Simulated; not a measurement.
# Timings for C4H6FNa: HF and r²SCAN

C4H6FNa has 12 atoms, and is taken here as neutral and with spin multiplicity 1. A run at the r²SCAN-D4/def2-SVP level (115 basis functions) finished in 2.2 s, on 2 threads of an Arm Neoverse V2. Every run below took under ten seconds.

Neighbour distances include: Na–F 2.00 Å, Na–C 2.42 to 2.48 Å, C–F 1.45 Å, C–C 1.38 to 1.48 Å. Single points, computed with an electronic-structure code. Each run used 2 threads of an Arm Neoverse V2.

| Method | Basis | Energy (hartree) | Wall time | Notes |
| --- | --- | --- | --- | --- |
| r²SCAN-D4 | def2-SVP (115 functions) | −417.70647 | 2.2 s | no search from other starts |
| HF | STO-3G (40 functions) | −410.92977 | 0.16 s |  |

No cost ratio is given, since the runs differ in settings.

The r²SCAN-D4/def2-SVP run was launched with `dft run input.yaml --threads 2 --pin off --max-ram 4350MiB --events-out events.jsonl --progress --plain --runs-dir runs`.

Times are wall-clock times, each measured once on a shared host, where other jobs can slow it. The program was a development build of December 2026, and later builds may differ in speed. Unless noted, its times include a search for a lower state from other starts. The results hold for the settings shown, and need not be converged.
